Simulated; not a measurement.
# W2Si8 at 3 levels of theory: results, times and hardware

W2Si8 has 10 atoms, and is taken here as neutral and with spin multiplicity 1. A run at the PBE0-D4/def2-TZVP level (376 basis functions) needed 41 s, on 4 threads of an Arm Neoverse V2, building on an earlier run. Every run below took under a minute.

Neighbour distances: W–W 4.03 Å, W–Si 2.36 to 2.70 Å, Si–Si 2.28 to 2.63 Å. Single points, computed with an electronic-structure code. Settings: def2-TZVP (376 functions); no search from other starts; core potential; started from an earlier run. Hardware for each run: 4 threads of an Arm Neoverse V2.

| Method | Energy (hartree) | HOMO–LUMO gap (eV) | Dipole (D) | Wall time | Notes |
| --- | --- | --- | --- | --- | --- |
| PBE-D4 | −2449.18297 | 0.83 | 4.57 | 15 s | also forces |
| r²SCAN-D4 | −2450.04793 | 0.93 | – | 30 s |  |
| PBE0-D4 | −2449.21407 | 2.00 | – | 41 s |  |

No ratio to PBE-D4 is drawn for r²SCAN-D4 or PBE0-D4, since the runs differ in settings.

The PBE0-D4 run was launched with `dft run in.yaml --threads 4 --pin off --events-out ev --progress --plain --max-ram 6963MiB`.

Each time is the wall time of a single run on a host shared with other jobs, which makes it rough. The program was a development build of December 2026, and later builds may differ in speed. The results hold for the settings shown, and need not be converged.
